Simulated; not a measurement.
# LiSi47C48H at 3 levels of theory: results, times and hardware

The system is a supercell of composition LiSi47C48H. A run at the HSE06 level (97 atoms, 1×1×1 shifted k mesh) needed 18 min, on 8 threads of an AMD EPYC (Zen 3), building on an earlier run.

Cell: 97 atoms, edges of 10.718, 10.718 and 10.129 Å, angles of 90°, 90° and 120°, 10.39 Å³ per atom. Single points with forces, run with an electronic-structure code. Settings: spin-polarised; total moment held. Hardware for each run: 8 threads of an AMD EPYC (Zen 3).

| Method | Basis | k mesh | Gap (eV) | Largest force (eV/Å) | Net moment (μB) | Wall time | Notes |
| --- | --- | --- | --- | --- | --- | --- | --- |
| PBE | PAW (an earlier set), 420 eV | 2×2×2 shifted | 0.53 | 0.067 | 2.00 | 4.6 min | started from an earlier run; also populations, field gradients and analysis of states |
| r²SCAN | PAW (an earlier set), 500 eV | 1×1×1 shifted | 0.86 | 0.401 | 2.00 | 1.8 min |  |
| HSE06 | PAW (an earlier set), 420 eV | 1×1×1 shifted | – | 0.266 | – | 18 min | started from an earlier run; also populations, field gradients and analysis of states |

No ratio to PBE is drawn for r²SCAN or HSE06, since the runs differ in settings. At one k point in this cell, the results of HSE06 may be off.

The HSE06 run was launched with `dft run input.yaml --threads 8 --pin off --max-ram 19783MiB --backend cpu --events-out ev --progress --plain --runs-dir out`.

Each time is the wall time of a single run on a shared host, where other jobs can slow it. The program was a development build of December 2026, and later builds may differ in speed. With spin, its times can include a search for a lower state. Gaps lie between the cell's highest filled and lowest empty level on the k mesh. The results hold for the settings shown, and need not be converged.
